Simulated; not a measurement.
What HF and r²SCAN cost for CH2FTe

CH2FTe (SMILES F[C-]=[TeH2+2]) has 5 atoms, and is taken here with a charge of +1 and with spin multiplicity 1. A run at the r²SCAN-D4/def2-SVP level (64 basis functions) finished in 0.99 s, on 2 threads of an Arm Neoverse V2. Every run below took under ten seconds.

Neighbour distances: C–Te 2.21 Å, C–F 1.24 Å, Te–H 1.63 Å. Single points, run with an electronic-structure code. Each one ran with 2 threads of an Arm Neoverse V2.

Method     Basis                    Energy (hartree)  Wall time  Notes
r²SCAN-D4  def2-SVP (64 functions)  −406.63746        0.99 s     no search from other starts; core potential
HF         STO-3G (39 functions)    −6683.37613       0.20 s

No cost ratio is given, since the runs differ in settings.

The r²SCAN-D4/def2-SVP run was launched with:
    dft run input.yaml --threads 2 --pin off --max-ram 4350MiB --events-out events.jsonl --progress --plain --runs-dir runs

Each time is the wall time of a single run on a shared host, where other jobs can slow it. The times of the program are those of a development build of December 2026. Unless noted, its times include a search for a lower state from other starts. The results hold for the settings shown, and need not be converged.
